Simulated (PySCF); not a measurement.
# C4H8FNSi2: results and run times by method

C4H8FNSi2 (SMILES N#C[SiH]1[SiH2]CCC1F) has 16 atoms, and is taken here as neutral and with spin multiplicity 1. A TDDFT calculation at the PBE0/def2-SVPD level (235 basis functions) needed 31 s in PySCF, on 1 thread of an Intel Xeon 6975P-C (Granite Rapids).

Neighbour distances include: Si–Si 2.32 Å, Si–C 1.86 to 1.94 Å, C–F 1.39 Å, C–N 1.15 Å. TDDFT calculations with polarisability, computed with PySCF 2.14.0 (with in-house routines). Settings: density fitting. Each run used 1 thread of an Intel Xeon 6975P-C (Granite Rapids).

| Method | Basis | Lowest singlet excitation (eV) | HOMO–LUMO gap (eV) | Wall time | Notes |
| --- | --- | --- | --- | --- | --- |
| B3LYP | 3-21G (96 functions) | 6.46 | 7.13 | 7.3 s | 1 singlet and 5 triplets |
| PBE0 | def2-SVPD (235 functions) | 5.96 | 7.30 | 31 s | 6 singlets and 2 triplets |
| ωB97X-D | pcseg-1 (160 functions) | 6.43 | 10.92 | 24 s | 1 singlet |

No ratio to B3LYP/3-21G is drawn for PBE0/def2-SVPD or ωB97X-D/pcseg-1, since the runs differ in settings.

Times are wall-clock times, each measured once on a host shared with other jobs, which makes it rough. Results belong to these settings; their convergence is not shown here.
